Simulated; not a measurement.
# How long does HSE06 take for Ga34SiN36?

The system is a supercell of composition Ga34SiN36 with a charge of −2 per cell. A run at the HSE06 level (71 atoms, 1×1×1 shifted k mesh) finished in 18 s, on one NVIDIA H100 GPU and 4 threads of an AMD EPYC 7R13 (Zen 3), building on an earlier run.

Cell: 71 atoms, edges of 9.656, 9.656 and 10.487 Å, angles of 90°, 90° and 120°, 11.93 Å³ per atom. Single points with forces, computed with an electronic-structure code. Settings: no spin polarisation. Each run used one NVIDIA H100 GPU and 4 threads of an AMD EPYC 7R13 (Zen 3).

| Method | Basis | k mesh | Gap (eV) | Largest force (eV/Å) | Wall time | Notes |
| --- | --- | --- | --- | --- | --- | --- |
| PBE | PAW (an earlier set), 420 eV | 2×2×2 shifted | 1.67 | 0.092 | 6.8 s | started from an earlier run; also populations and analysis of states |
| r²SCAN | PAW (an earlier set), 500 eV | 2×2×2 shifted | 2.04 | 0.379 | 3.6 s |  |
| HSE06 | PAW (an earlier set), 420 eV | 1×1×1 shifted | 3.56 | 0.363 | 18 s | started from an earlier run; also populations and analysis of states |

No ratio to PBE is drawn for r²SCAN or HSE06, since the runs differ in settings.

Times are wall-clock times, each measured once on a host shared with other jobs, which makes it rough. Other jobs may have used the GPU too. The times of the program are those of a development build of December 2026. Gaps lie between the cell's highest filled and lowest empty level on the k mesh. The 1×1×1 mesh is coarse, and a denser one would cost more. The results hold for the settings shown, and need not be converged.
